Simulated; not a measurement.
# Timings for C24H8MnN16: PBE, PBE0 and more

C24H8MnN16 has 49 atoms, and is taken here with a charge of +1 and with spin multiplicity 5, which need not be its ground state. A run at the PBE0-D4/def2-TZVP level (1333 basis functions) needed 34 s, on one NVIDIA H100 GPU and 4 threads of an AMD EPYC 7R13 (Zen 3). Every run below took under a minute.

Neighbour distances: Mn–N 1.94 to 1.97 Å, C–N 1.31 to 1.40 Å, C–C 1.41 to 1.47 Å, C–H 1.10 Å. Single points, computed with an electronic-structure code. Settings: def2-TZVP (1333 functions); unrestricted; no search from other starts; density fitting. Hardware for each run: one NVIDIA H100 GPU and 4 threads of an AMD EPYC 7R13 (Zen 3).
- PBE-D4 (started from an earlier run): 18 s; energy −2944.76432 hartree
- r²SCAN-D4 (started from an earlier run): 24 s; energy −2946.02319 hartree
- PBE0-D4: 34 s; energy −2944.74517 hartree

No ratio to PBE-D4 is drawn for r²SCAN-D4 or PBE0-D4, because of different settings or a start from an earlier run.

The PBE0-D4 run was launched with `dft run in.yaml --threads 4 --pin off --events-out ev --progress --plain --max-ram 46080MiB --backend cuda --devices 0, --max-vram 37GiB`.

Each time is the wall time of a single run on a shared host, where other jobs can slow it. Other jobs may have used the GPU too. The program was a development build of December 2026, and later builds may differ in speed. The results hold for the settings shown, and need not be converged.
